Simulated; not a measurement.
What r²SCAN and CCSD(T) cost for C8H6Si

C8H6Si (SMILES C#CC1=C[SiH2]C(C#C)=C1) has 15 atoms, and is taken here as neutral and with spin multiplicity 1. A run at the CCSD(T)/def2-SVP level (160 basis functions) needed 2.3 min, on 2 threads of an Intel Xeon at 2.5 GHz (Skylake/Cascade Lake). Every run below took under five minutes.

Neighbour distances: Si–C 1.87 to 1.90 Å, C–C 1.22 to 1.48 Å, Si–H 1.49 Å, C–H 1.07 to 1.10 Å. Single points, computed with an electronic-structure code. Hardware for each run: 2 threads of an Intel Xeon at 2.5 GHz (Skylake/Cascade Lake).

Method   Basis                       Energy (hartree)  Correlation energy (hartree)  Wall time  Notes
MP2      def2-TZVPP (374 functions)  −596.66290        −1.33688                      62 s       13 frozen orbitals
CCSD(T)  def2-SVP (160 functions)    −596.10144        −1.21580                      2.3 min    13 frozen orbitals

No cost ratio is given, since the runs differ in settings.

Another geometry was used too. Neighbour distances: Si–C 1.88 to 1.90 Å, C–C 1.20 to 1.46 Å, Si–H 1.46 Å, C–H 1.05 to 1.08 Å. Single point, computed with an electronic-structure code. Settings: def2-SVP (160 functions); no search from other starts. r²SCAN-D4 took 6.0 s on 2 threads of an Intel Xeon at 2.5 GHz (Skylake/Cascade Lake). Result: energy −597.24902 hartree, HOMO–LUMO gap 2.70 eV.

The CCSD(T)/def2-SVP run was launched with:
    dft run input.yaml --threads 2 --pin off --max-ram 5220MiB --events-out events.jsonl --progress --plain --runs-dir runs

Each time is the wall time of a single run on a host shared with other jobs, which makes it rough. The program was a development build of December 2026, and later builds may differ in speed. Unless noted, its times include a search for a lower state from other starts. Results belong to these settings; their convergence is not shown here.
